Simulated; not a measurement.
# Timings for CrNH2O2Cl: PBE, MP2 and more

CrNH2O2Cl has 7 atoms, and is taken here with a charge of +1 and with spin multiplicity 2. A run at the MP2/def2-QZVPP level (394 basis functions) took 68 s, on one NVIDIA H100 GPU and 2 threads of an AMD EPYC 7R13 (Zen 3).

Neighbour distances: Cr–Cl 2.14 Å, Cr–O 1.54 Å, Cr–N 1.77 Å, N–H 1.01 Å. Single points, computed with an electronic-structure code. Settings: unrestricted.

| Method | Basis | Energy (hartree) | Correlation energy (hartree) | Wall time | Hardware | Notes |
| --- | --- | --- | --- | --- | --- | --- |
| PBE-D4 | def2-TZVPP (227 functions) | −1710.33452 | – | 25 s | 2 threads, AMD EPYC 7R13 (Zen 3) |  |
| r²SCAN-D4 | def2-TZVPP (227 functions) | −1710.77651 | – | 31 s | 2 threads, AMD EPYC 7R13 (Zen 3) |  |
| B3LYP-D4 | def2-TZVPP (227 functions) | −1710.92307 | – | 27 s | 2 threads, AMD EPYC 7R13 (Zen 3) |  |
| PBE0-D4 | def2-TZVPP (227 functions) | −1710.27589 | – | 24 s | 2 threads, AMD EPYC 7R13 (Zen 3) |  |
| ωB97M-V | def2-TZVPP (227 functions) | −1710.68440 | – | 93 s | 2 threads, AMD EPYC 7R13 (Zen 3) |  |
| B2PLYP | def2-TZVPP (227 functions) | −1710.45004 | – | 3.5 min | 2 threads, AMD EPYC 7R13 (Zen 3) | 13 frozen orbitals |
| MP2 | def2-QZVPP (394 functions) | −1709.30134 | −1.45587 | 68 s | 1 × NVIDIA H100 + 2 threads, AMD EPYC 7R13 (Zen 3) | 13 frozen orbitals |

No ratio to PBE-D4/def2-TZVPP is drawn for the higher levels, because of different hardware or settings or searches for a lower state. ⟨S²⟩ of the unrestricted determinant reaches 2.48, against 0.75 for a pure spin state.

The MP2/def2-QZVPP run was launched with `dft run in.yaml --threads 2 --pin off --events-out ev --progress --plain --max-ram 20480MiB --backend cuda --devices 0, --max-vram 18GiB`.

Times are wall-clock times, each measured once on a host shared with other jobs, which makes it rough. Other jobs may have used the GPU too. The times of the program are those of a development build of December 2026. Unless noted, its times include a search for a lower state from other starts. Results belong to these settings; their convergence is not shown here.
